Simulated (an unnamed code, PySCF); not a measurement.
# C6H6F2O: results and run times by method

C6H6F2O (SMILES FCC(F)=C1C=CCO1) has 15 atoms, and is taken here as neutral and with spin multiplicity 1.

Neighbour distances: C–F 1.36 Å, C–O 1.36 to 1.42 Å, C–C 1.33 to 1.50 Å, C–H 1.07 to 1.10 Å. Single points, computed with the unnamed code. Each run used 4 threads of an Arm Neoverse V1.

| Method | Basis | Energy (hartree) | Wall time | Notes |
| --- | --- | --- | --- | --- |
| r²SCAN-D4 | def2-SVP (156 functions) | −506.45225 | 2.6 s | no search from other starts |
| HF | STO-3G (51 functions) | −497.77984 | 0.24 s |  |

No cost ratio is given, since the runs differ in settings.

Another geometry was used too. Neighbour distances: C–F 1.36 to 1.38 Å, C–O 1.36 to 1.42 Å, C–C 1.33 to 1.49 Å, C–H 1.07 to 1.10 Å. NMR calculation with field gradients, computed with PySCF 2.14.0 (with in-house routines). Settings: pcSseg-1 (183 functions); density fitting; PBE0. Result: mean C shielding 62.5 ppm, mean H shielding 25.89 ppm, HOMO–LUMO gap 5.11 eV.

The r²SCAN-D4/def2-SVP run was launched with `dft run input.yaml --threads 4 --pin off --max-ram 7830MiB --events-out events.jsonl --progress --plain --runs-dir runs`.

Each time is the wall time of a single run on a host shared with other jobs, which makes it rough. The unnamed code was a development build of December 2026, and later builds may differ in speed. Unless noted, its times include a search for a lower state from other starts. The results hold for the settings shown, and need not be converged.
